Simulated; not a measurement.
# C4H10CuNS: results and run times by method

C4H10CuNS has 17 atoms, and is taken here with a charge of −1 and with spin multiplicity 2. A run at the PBE0-D4/def2-SVP level (169 basis functions) finished in 18 s, on 4 threads of an Arm Neoverse V1. Every run below took under a minute.

Neighbour distances include: Cu–S 2.21 Å, Cu–N 1.82 Å, C–S 1.84 to 1.85 Å, C–C 1.52 to 1.53 Å. Single points, run with an electronic-structure code. Settings: def2-SVP (169 functions); unrestricted; no search from other starts. Hardware for each run: 4 threads of an Arm Neoverse V1.
- PBE-D4 (started from an earlier run): 7.0 s; energy −2250.66972 hartree
- LC-ωPBE (started from an earlier run): 17 s; energy −2250.87968 hartree
- PBE0-D4: 18 s; energy −2250.72665 hartree

No ratio to PBE-D4 is drawn for LC-ωPBE or PBE0-D4, because of different settings or a start from an earlier run. The highest filled level lies above zero in at least one run, where the extra charge is then held only by the finite basis.

The PBE0-D4 run was launched with `dft run in.yaml --threads 4 --pin off --events-out ev --progress --plain --max-ram 4787MiB`.

Each time is the wall time of a single run on a host shared with other jobs, which makes it rough. The times of the program are those of a development build of December 2026. Results belong to these settings; their convergence is not shown here.
